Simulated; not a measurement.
# Si17AsN24H at 3 levels of theory: results, times and hardware

The system is a supercell of composition Si17AsN24H. A run at the HSE06 level (43 atoms, 1×1×1 shifted k mesh) took 25 s, on 8 threads of an Arm Neoverse V2, building on an earlier run. Every run below took under a minute.

Cell: 43 atoms, edges of 7.663, 7.663 and 8.778 Å, angles of 90°, 90° and 120°, 10.38 Å³ per atom. Single points with forces, computed with an electronic-structure code. Settings: no spin polarisation. Each run used 8 threads of an Arm Neoverse V2.
- PBE (plane waves to 420 eV with PAW (an earlier set); 2×2×2 shifted mesh; started from an earlier run; also populations and analysis of states): 7.1 s; gap 2.37 eV, largest force 0.183 eV/Å
- r²SCAN (plane waves to 500 eV with PAW (an earlier set); 1×1×1 shifted mesh): 4.4 s; gap 2.76 eV, largest force 0.424 eV/Å
- HSE06 (plane waves to 420 eV with PAW (an earlier set); 1×1×1 shifted mesh; started from an earlier run; also populations and analysis of states): 25 s; gap 3.50 eV, largest force 0.518 eV/Å

No ratio to PBE is drawn for r²SCAN or HSE06, since the runs differ in settings.

The HSE06 run was launched with `dft run input.yaml --threads 8 --pin off --max-ram 18841MiB --backend cpu --events-out ev --progress --plain --runs-dir out`.

Each time is the wall time of a single run on a host shared with other jobs, which makes it rough. The program was a development build of December 2026, and later builds may differ in speed. Gaps lie between the cell's highest filled and lowest empty level on the k mesh. The 1×1×1 mesh is coarse, and a denser one would cost more. Results belong to these settings; their convergence is not shown here.
